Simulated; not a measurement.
# Timings for CH3FSi2: PBE, CCSD(T) and more

CH3FSi2 has 7 atoms, and is taken here as neutral and with spin multiplicity 1. A run at the CCSD(T)/def2-TZVPP level (188 basis functions) needed 26 s, on 2 threads of an Intel Xeon Platinum 8488C (Sapphire Rapids). Every run below took under a minute.

Neighbour distances include: Si–Si 2.27 Å, Si–C 1.75 to 1.83 Å, Si–H 1.49 Å, F–H 0.93 Å. No bond of normal length joins CH2Si2 and HF, which come within 2.12 Å. Single points, run with an electronic-structure code. Settings: def2-TZVPP (188 functions). Each run used 2 threads of an Intel Xeon Platinum 8488C (Sapphire Rapids).

| Method | Energy (hartree) | Correlation energy (hartree) | HOMO–LUMO gap (eV) | Wall time | Notes |
| --- | --- | --- | --- | --- | --- |
| PBE-D4 | −718.28578 | – | – | 1.3 s |  |
| r²SCAN-D4 | −718.59798 | – | – | 2.5 s |  |
| B3LYP-D4 | −718.77020 | – | – | 1.7 s |  |
| PBE0-D4 | −718.33562 | – | 4.61 | 1.9 s |  |
| ωB97M-V | −718.63655 | – | – | 4.9 s |  |
| CCSD(T) | −717.58880 | −0.70525 | – | 26 s | 12 frozen orbitals |

With matching settings and hardware, r²SCAN-D4 took about 1.9 times as long as PBE-D4, ωB97M-V about 3.8 times and CCSD(T) about 20 times.

The CCSD(T) run was launched with `dft run in.yaml --threads 2 --pin off --events-out ev --progress --plain --max-ram 4352MiB`.

Times are wall-clock times, each measured once on a host shared with other jobs, which makes it rough. The program was a development build of December 2026, and later builds may differ in speed. Unless noted, its times include a search for a lower state from other starts. Results belong to these settings; their convergence is not shown here.
